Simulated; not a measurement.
# CH2BCl2F at 3 levels of theory: results, times and hardware

CH2BCl2F (SMILES FBC(Cl)Cl) has 7 atoms, and is taken here as neutral and with spin multiplicity 1. A run at the CCSD(T)/def2-SVP level (88 basis functions) took 21 s, on 1 thread of an AMD EPYC (Zen 3).

Neighbour distances include: C–Cl 1.77 to 1.80 Å, B–F 1.32 Å, B–C 1.58 Å, C–H 1.10 Å. Single points, run with an electronic-structure code. Hardware for each run: 1 thread of an AMD EPYC (Zen 3).

| Method | Basis | Energy (hartree) | Correlation energy (hartree) | Wall time | Notes |
| --- | --- | --- | --- | --- | --- |
| MP2 | def2-TZVPP (205 functions) | −1083.18380 | −0.88984 | 21 s | 13 frozen orbitals |
| CCSD(T) | def2-SVP (88 functions) | −1082.50617 | −0.72853 | 21 s | 13 frozen orbitals |

No cost ratio is given, since the runs differ in settings.

Another geometry was used too. Neighbour distances include: C–Cl 1.79 Å, B–F 1.30 Å, B–C 1.60 Å, C–H 1.09 Å. Single point, run with an electronic-structure code. Settings: def2-SVP (88 functions); no search from other starts. r²SCAN-D4 took 6.6 s on 1 thread of an AMD EPYC (Zen 3). Result: energy −1083.88827 hartree, HOMO–LUMO gap 5.22 eV.

The CCSD(T)/def2-SVP run was launched with `dft run input.yaml --threads 1 --pin off --max-ram 2610MiB --events-out events.jsonl --progress --plain --runs-dir runs`.

Each time is the wall time of a single run on a host shared with other jobs, which makes it rough. The times of the program are those of a development build of December 2026. Unless noted, its times include a search for a lower state from other starts. The results hold for the settings shown, and need not be converged.
